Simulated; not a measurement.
# The cost of calculations on C4H12Hf

C4H12Hf has 17 atoms, and is taken here with a charge of +1 and with spin multiplicity 2. A run at the CCSD(T)/def2-TZVPP level (348 basis functions) needed 2.8 min, on one NVIDIA H100 GPU and 2 threads of an AMD EPYC 7R13 (Zen 3). Every run below took under five minutes.

Neighbour distances: Hf–C 2.22 Å, C–H 1.10 Å. Single points, run with an electronic-structure code. Settings: unrestricted; core potential. Each one ran with one NVIDIA H100 GPU and 2 threads of an AMD EPYC 7R13 (Zen 3).

| Method | Basis | Energy (hartree) | Correlation energy (hartree) | Wall time | Notes |
| --- | --- | --- | --- | --- | --- |
| PBE-D4 | def2-TZVPP (348 functions) | −207.19640 | – | 23 s |  |
| r²SCAN-D4 | def2-TZVPP (348 functions) | −207.32336 | – | 22 s |  |
| B3LYP-D4 | def2-TZVPP (348 functions) | −207.44452 | – | 26 s |  |
| PBE0-D4 | def2-TZVPP (348 functions) | −207.18012 | – | 27 s |  |
| ωB97M-V | def2-TZVPP (348 functions) | −207.18144 | – | 31 s |  |
| B2PLYP | def2-TZVPP (348 functions) | −207.11245 | – | 32 s | 4 frozen orbitals |
| MP2 | def2-QZVPP (669 functions) | −206.79215 | −1.10420 | 29 s | 4 frozen orbitals |
| CCSD(T) | def2-TZVPP (348 functions) | −206.80013 | −1.12179 | 2.8 min | 4 frozen orbitals |

No ratio to PBE-D4/def2-TZVPP is drawn for the higher levels, because of different settings or searches for a lower state.

The CCSD(T)/def2-TZVPP run was launched with `dft run in.yaml --threads 2 --pin off --events-out ev --progress --plain --max-ram 22528MiB --backend cuda --devices 0, --max-vram 18GiB`.

Each time is the wall time of a single run on a host shared with other jobs, which makes it rough. Other jobs may have used the GPU too. The program was a development build of December 2026, and later builds may differ in speed. Unless noted, its times include a search for a lower state from other starts. The results hold for the settings shown, and need not be converged.
